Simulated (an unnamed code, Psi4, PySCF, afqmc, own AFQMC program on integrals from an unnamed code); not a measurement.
# CH4Zn at 17 levels of theory: results, times and hardware

CH4Zn (SMILES [CH3][ZnH]) has 6 atoms, and is taken here as neutral and with spin multiplicity 1. A run at the CCSD(T)/def2-QZVPP level (277 basis functions) needed 96 s in the unnamed code, on 4 threads of an Arm Neoverse V2.

Neighbour distances: Zn–C 1.94 Å, Zn–H 1.54 Å, C–H 1.09 Å. Single points, computed with the unnamed code. Hardware for each run: 4 threads of an Arm Neoverse V2.

| Method | Basis | Energy (hartree) | Correlation energy (hartree) | HOMO–LUMO gap (eV) | Dipole (D) | Wall time | Notes |
| --- | --- | --- | --- | --- | --- | --- | --- |
| LDA | def2-TZVPP (151 functions) | −1816.60704 | – | 5.36 | – | 0.50 s |  |
| revPBE-D4 | def2-TZVPP (151 functions) | −1819.78149 | – | 5.42 | – | 0.75 s |  |
| B97M-V | def2-TZVPP (151 functions) | −1819.54919 | – | 5.74 | – | 3.1 s |  |
| r²SCAN-D4 | def2-TZVPP (151 functions) | −1819.86160 | – | 6.04 | 0.53 | 1.9 s | also forces |
| HSE06-D4 | def2-TZVPP (151 functions) | −1819.59683 | – | 6.50 | – | 1.1 s |  |
| LC-ωPBE | def2-TZVPP (151 functions) | −1819.65256 | – | 11.81 | – | 0.90 s |  |
| PBE0-D4 | def2-TZVPP (151 functions) | −1819.60166 | – | 7.25 | – | 1.0 s |  |
| PBE-QIDH | def2-TZVPP (151 functions) | −1819.34727 | – | – | – | 1.6 s | 10 frozen orbitals |
| RPA@PBE | def2-TZVPP (151 functions) | −1818.93127 | −0.99227 | – | – | 1.5 s | 10 frozen orbitals |
| CCSD(T) | def2-TZVPP (151 functions) | −1818.68673 | −0.70089 | – | – | 8.5 s | 10 frozen orbitals |
| CCSD(T) | def2-QZVPP (277 functions) | −1818.77561 | −0.74638 | – | – | 96 s | 10 frozen orbitals |

On like hardware and at like settings, PBE-QIDH/def2-TZVPP took about 0.53 times as long as B97M-V/def2-TZVPP, RPA@PBE/def2-TZVPP about 0.48 times and CCSD(T)/def2-TZVPP about 2.7 times. A ratio under one can come from fewer iterations or a quieter host. No ratio to B97M-V/def2-TZVPP is drawn for LC-ωPBE/def2-TZVPP or CCSD(T)/def2-QZVPP, because of different settings or a very short run.

Another geometry was used too. Neighbour distances: Zn–C 1.95 Å, Zn–H 1.55 Å, C–H 1.10 Å. Single point, computed with afqmc (an in-house AFQMC program). Settings: def2-TZVP (103 functions); 20 correlated electrons; integrals made beforehand. AFQMC/CISD (phaseless, with the CISD trial state; statistical error 0.27 millihartree) on one NVIDIA H100 GPU and 2 threads of an AMD EPYC 7R13 (Zen 3). Result: energy −1818.59566 hartree.

Neighbour distances: Zn–C 1.94 Å, Zn–H 1.54 Å, C–H 1.09 Å. Single points, computed with PySCF 2.14.0. Settings: def2-TZVPP (151 functions); density fitting. Hardware for each run: 2 threads of an AMD EPYC 9R45 (Zen 5).

| Method | Energy (hartree) | Correlation energy (hartree) | HOMO–LUMO gap (eV) | Dipole (D) | Notes |
| --- | --- | --- | --- | --- | --- |
| PBE-D4 | −1819.57575 | – | 5.40 | 0.56 |  |
| r²SCAN-D4 | −1819.86165 | – | 6.04 | 0.53 |  |
| B3LYP-D4 | −1819.96619 | – | 6.78 | 0.51 |  |
| B2PLYP | −1819.58015 | – | – | – | 10 frozen orbitals |
| MP2 | −1818.69250 | −0.70676 | – | – | 10 frozen orbitals |
| CCSD(T) | −1818.68676 | −0.70102 | – | – | 10 frozen orbitals |

MP2 gives 101 % of the correlation energy of CCSD(T).

Another geometry was used too. Neighbour distances: Zn–C 2.01 Å, Zn–H 1.54 Å, C–H 1.09 Å. Single points, run with Psi4 1.11.

| Method | Basis | Energy (hartree) | Correlation energy (hartree) | HOMO–LUMO gap (eV) | Dipole (D) | Hardware | Notes |
| --- | --- | --- | --- | --- | --- | --- | --- |
| PBE0 | def2-SVP (65 functions) | −1819.29292 | – | 8.06 | 0.24 | 1 thread, AMD EPYC 9R45 (Zen 5) |  |
| MP2 | aug-pcseg-0 (58 functions) | −1814.28832 | −0.34961 | – | – | 1 thread, AMD EPYC 9R45 (Zen 5) | 10 frozen orbitals; density fitting; density fitting for correlation |
| CCSD | 3-21G (46 functions) | −1809.40257 | −0.30804 | – | – | 1 thread, Intel Xeon 6975P-C (Granite Rapids) | 10 frozen orbitals; unrestricted |

No ratio to PBE0/def2-SVP is drawn for MP2/aug-pcseg-0 or CCSD/3-21G, since the runs differ in hardware or settings.

The CCSD(T)/def2-QZVPP run was launched with `dft run in.yaml --threads 4 --pin off --events-out ev --progress --plain --max-ram 10444MiB`.

Times are wall-clock times, each measured once on a host shared with other jobs, which makes it rough. The times of the unnamed code are those of a development build of December 2026. Unless noted, its times include a search for a lower state from other starts. Results belong to these settings; their convergence is not shown here.
